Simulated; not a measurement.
# Timings for SnSe2: PBE, PBE0 and more

SnSe2 has 3 atoms, and is taken here as neutral and with spin multiplicity 3, which need not be its ground state. A run at the PBE0-D4/def2-TZVPD level (170 basis functions) finished in 19 s, on 2 threads of an Arm Neoverse V2.

Neighbour distances: Sn–Se 2.43 Å. Single points, computed with an electronic-structure code. Settings: def2-TZVPD (170 functions); unrestricted; no search from other starts; core potential. Each run used 2 threads of an Arm Neoverse V2.

| Method | Energy (hartree) | Wall time | Notes |
| --- | --- | --- | --- |
| PBE-D4 | −5016.73277 | 14 s | started from an earlier run |
| r²SCAN-D4 | −5017.50241 | 35 s | started from an earlier run |
| PBE0-D4 | −5016.88078 | 19 s |  |

No ratio to PBE-D4 is drawn for r²SCAN-D4 or PBE0-D4, because of different settings or a start from an earlier run.

The PBE0-D4 run was launched with `dft run in.yaml --threads 2 --pin off --events-out ev --progress --plain --max-ram 4352MiB`.

Each time is the wall time of a single run on a host shared with other jobs, which makes it rough. The program was a development build of December 2026, and later builds may differ in speed. The results hold for the settings shown, and need not be converged.
